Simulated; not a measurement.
# What r²SCAN and CCSD(T) cost for C5H7NS

C5H7NS (SMILES CCc1cnsc1) has 14 atoms, and is taken here as neutral and with spin multiplicity 1. A run at the CCSD(T)/def2-SVP level (137 basis functions) needed 20 s, on 4 threads of an Arm Neoverse V1.

Neighbour distances include: N–S 1.66 Å, C–S 1.71 Å, C–N 1.31 Å, C–C 1.38 to 1.53 Å. Single points, computed with an electronic-structure code. Each run used 4 threads of an Arm Neoverse V1.

| Method | Basis | Energy (hartree) | Correlation energy (hartree) | HOMO–LUMO gap (eV) | Dipole (D) | Wall time | Notes |
| --- | --- | --- | --- | --- | --- | --- | --- |
| PBE0 | def2-SVPD (203 functions) | −646.95409 | – | 6.34 | 2.93 | 5.4 s | also forces |
| MP2 | def2-TZVPP (326 functions) | −646.67815 | −1.20020 | – | – | 8.7 s | 11 frozen orbitals |
| CCSD(T) | def2-SVP (137 functions) | −646.12428 | −1.06847 | – | – | 20 s | 11 frozen orbitals |

No ratio to PBE0/def2-SVPD is drawn for MP2/def2-TZVPP or CCSD(T)/def2-SVP, since the runs differ in settings.

Another geometry was used too. Neighbour distances include: N–S 1.63 Å, C–S 1.71 Å, C–N 1.30 Å, C–C 1.37 to 1.53 Å. Single point, computed with an electronic-structure code. Settings: def2-SVP (137 functions); no search from other starts. r²SCAN-D4 took 2.0 s on 4 threads of an Arm Neoverse V1. Result: energy −647.19350 hartree.

The CCSD(T)/def2-SVP run was launched with `dft run input.yaml --threads 4 --pin off --max-ram 7830MiB --events-out events.jsonl --progress --plain --runs-dir runs`.

Each time is the wall time of a single run on a shared host, where other jobs can slow it. The program was a development build of December 2026, and later builds may differ in speed. Unless noted, its times include a search for a lower state from other starts. Results belong to these settings; their convergence is not shown here.
